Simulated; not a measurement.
# What PBE and MP2 cost for InSiNH5

InSiNH5 has 8 atoms, and is taken here as neutral and with spin multiplicity 2. A run at the MP2/def2-SVP level (83 basis functions) needed 1.6 s, on 1 thread of an Intel Xeon Platinum 8488C (Sapphire Rapids). Every run below took under a minute.

Neighbour distances include: In–Si 2.51 Å, Si–N 1.72 Å, In–H 1.73 Å, Si–H 1.50 Å. Single points, computed with an electronic-structure code. Settings: def2-SVP (83 functions); unrestricted; core potential. Each one ran with 1 thread of an Intel Xeon Platinum 8488C (Sapphire Rapids).

| Method | Energy (hartree) | Correlation energy (hartree) | Wall time | Notes |
| --- | --- | --- | --- | --- |
| PBE | −536.98373 | – | 2.1 s |  |
| r²SCAN | −537.21944 | – | 5.1 s |  |
| HF | −535.32876 | – | 1.6 s |  |
| B3LYP | −537.29632 | – | 3.6 s |  |
| ωB97M-V | −537.09256 | – | 14 s |  |
| MP2 | −535.67653 | −0.34778 | 1.6 s | 10 frozen orbitals |

No ratio to PBE is drawn for the higher levels, because of different settings or searches for a lower state.

The MP2 run was launched with `dft run input.yaml --threads 1 --pin off --max-ram 3480MiB --events-out events.jsonl --progress --plain --runs-dir runs`.

Times are wall-clock times, each measured once on a shared host, where other jobs can slow it. The program was a development build of December 2026, and later builds may differ in speed. Unless noted, its times include a search for a lower state from other starts. Results belong to these settings; their convergence is not shown here.
